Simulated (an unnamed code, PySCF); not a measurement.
# How long does CCSD(T) take for C5H6N2Si?

C5H6N2Si (SMILES C#Cc1nccn1[SiH3]) has 14 atoms, and is taken here as neutral and with spin multiplicity 1. A run at the CCSD(T)/def2-SVP level (146 basis functions) needed 1.7 min in the unnamed code, on 2 threads of an Intel Xeon at 2.5 GHz (Skylake/Cascade Lake).

Neighbour distances include: Si–N 1.75 Å, C–N 1.31 to 1.38 Å, C–C 1.20 to 1.40 Å, Si–H 1.46 Å. NMR calculations with field gradients, computed with PySCF 2.14.0 (with in-house routines). Settings: density fitting.

| Method | Basis | Mean C shielding (ppm) | Mean H shielding (ppm) | HOMO–LUMO gap (eV) | Notes |
| --- | --- | --- | --- | --- | --- |
| B97-D | STO-3G (50 functions) | 144.1 | 28.99 | 4.69 | also a triplet excitation |
| OLYP | pcSseg-1 (173 functions) | 74.2 | 26.20 | 4.00 | continuum solvent, dimethylsulfoxide; also a triplet excitation |
| PBE0 | pcSseg-1 (173 functions) | 72.1 | 26.31 | 5.84 |  |

No ratio to B97-D/STO-3G is drawn for PBE0/pcSseg-1, since the runs differ in hardware and settings.

Another geometry was used too. Neighbour distances include: Si–N 1.79 Å, C–N 1.32 to 1.38 Å, C–C 1.21 to 1.42 Å, Si–H 1.49 Å. Single points, computed with the unnamed code. Hardware for each run: 2 threads of an Intel Xeon at 2.5 GHz (Skylake/Cascade Lake).

| Method | Basis | Energy (hartree) | Correlation energy (hartree) | Wall time | Notes |
| --- | --- | --- | --- | --- | --- |
| MP2 | def2-TZVPP (343 functions) | −592.02259 | −1.29532 | 62 s | 12 frozen orbitals |
| CCSD(T) | def2-SVP (146 functions) | −591.43898 | −1.15294 | 1.7 min | 12 frozen orbitals |

No ratio is drawn from the two times, since the runs differ in settings.

Neighbour distances include: Si–N 1.75 Å, C–N 1.31 to 1.38 Å, C–C 1.20 to 1.40 Å, Si–H 1.46 Å. Single point, computed with the unnamed code. Settings: def2-SVP (146 functions); no search from other starts. r²SCAN-D4 took 2.1 s on 4 threads of an Arm Neoverse V1. Result: energy −592.55871 hartree.

The CCSD(T)/def2-SVP run was launched with `dft run input.yaml --threads 2 --pin off --max-ram 5220MiB --events-out events.jsonl --progress --plain --runs-dir runs`.

Times are wall-clock times, each measured once on a host shared with other jobs, which makes it rough. The times of the unnamed code are those of a development build of December 2026. Unless noted, its times include a search for a lower state from other starts. The results hold for the settings shown, and need not be converged.
